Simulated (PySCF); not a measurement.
# What OLYP and B3LYP cost for C3H8O3Si2

C3H8O3Si2 (SMILES COC(=O)[SiH2][SiH2]C=O) has 16 atoms, and is taken here as neutral and with spin multiplicity 1. A run at the B3LYP/def2-SVP level (160 basis functions) finished in 11 s in PySCF, on 1 thread of an Arm Neoverse V1. Every run below took under a minute.

Neighbour distances include: Si–Si 2.31 Å, Si–C 1.92 Å, C–O 1.21 to 1.43 Å, Si–H 1.47 Å. Single points, run with PySCF 2.14.0 (with in-house routines). Settings: density fitting. Hardware for each run: 1 thread of an Arm Neoverse V1.
- OLYP (6-311G**, 208 functions; continuum solvent, cyclohexane): 12 s; energy −923.74592 hartree, HOMO–LUMO gap 3.03 eV, dipole 1.52 D
- B3LYP (def2-SVP, 160 functions; continuum solvent, tetrahydrofuran): 11 s; energy −923.36136 hartree, HOMO–LUMO gap 5.16 eV, dipole 1.61 D

No cost ratio is given, since the runs differ in settings.

Times are wall-clock times, each measured once on a host shared with other jobs, which makes it rough. The results hold for the settings shown, and need not be converged.
